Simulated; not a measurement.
# What r²SCAN and PBE0 cost for CH7ClSiSn

CH7ClSiSn (SMILES C[SiH](Cl)[SnH3]) has 11 atoms, and is taken here as neutral and with spin multiplicity 3, which need not be its ground state. A run at the PBE0/def2-TZVPD level (245 basis functions) finished in 25 s, on 2 threads of an Intel Xeon 6975P-C (Granite Rapids). Every run below took under a minute.

Neighbour distances include: Sn–Si 2.57 Å, Si–Cl 2.09 Å, Si–C 1.87 Å, Sn–H 1.71 to 1.72 Å. Single point, computed with an electronic-structure code. Settings: def2-TZVPD (245 functions); unrestricted; core potential. PBE0 took 25 s on 2 threads of an Intel Xeon 6975P-C (Granite Rapids). Result: energy −1005.87977 hartree.

Another geometry was used too. Neighbour distances include: Sn–Si 2.53 Å, Si–Cl 2.00 Å, Si–C 1.89 Å, Sn–H 1.67 Å. Single point, run with an electronic-structure code. Settings: def2-SVP (111 functions); unrestricted; no search from other starts; core potential. r²SCAN-D4 took 3.6 s on 2 threads of an Intel Xeon 6975P-C (Granite Rapids). Result: energy −1005.86257 hartree.

The PBE0/def2-TZVPD run was launched with `dft run input.yaml --threads 2 --pin off --max-ram 4350MiB --events-out events.jsonl --progress --plain --runs-dir runs`.

Times are wall-clock times, each measured once on a shared host, where other jobs can slow it. The times of the program are those of a development build of December 2026. Unless noted, its times include a search for a lower state from other starts. The results hold for the settings shown, and need not be converged.
